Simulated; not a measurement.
# How long does HSE06 take for Mg2CdSe3?

The system is a crystal of composition Mg2CdSe3. A run at the HSE06 level (6 atoms, 6×6×2 k mesh) took 3.6 min, on 4 threads of an Intel Xeon 6975P-C (Granite Rapids). Every run below took under five minutes.

Cell: 6 atoms, space group P-3m1, edges of 3.954, 3.954 and 9.686 Å, angles of 90°, 90° and 120°, 21.85 Å³ per atom. Single points, computed with an electronic-structure code. Settings: no spin polarisation. Each run used 4 threads of an Intel Xeon 6975P-C (Granite Rapids).

| Method | Basis | k mesh | Gap (eV) | Pressure (GPa) | Largest force (eV/Å) | Wall time | Notes |
| --- | --- | --- | --- | --- | --- | --- | --- |
| PBE | PAW, 420 eV | 6×6×2 | 0.87 | 0.0 | 0.003 | 0.90 s | also forces and stress |
| r²SCAN | PAW, 500 eV | 12×12×4 | 1.43 | – | – | 5.4 s | started from an earlier run; also analysis of states |
| HSE06 | PAW, 420 eV | 6×6×2 | 1.72 | −1.6 | 0.037 | 3.6 min | also forces, stress, bands on a path, DOS, populations and fields on a grid |

No ratio to PBE is drawn for r²SCAN or HSE06, since the runs differ in settings. The gap is 0.85 eV wider with HSE06 than with PBE.

The HSE06 run was launched with `dft run input.yaml --threads 4 --pin off --max-ram 8192MiB --backend cpu --events-out ev --progress --plain --runs-dir out`.

Each time is the wall time of a single run on a host shared with other jobs, which makes it rough. The times of the program are those of a development build of December 2026. Gaps are read on the k mesh, which can miss the band edges. The results hold for the settings shown, and need not be converged.
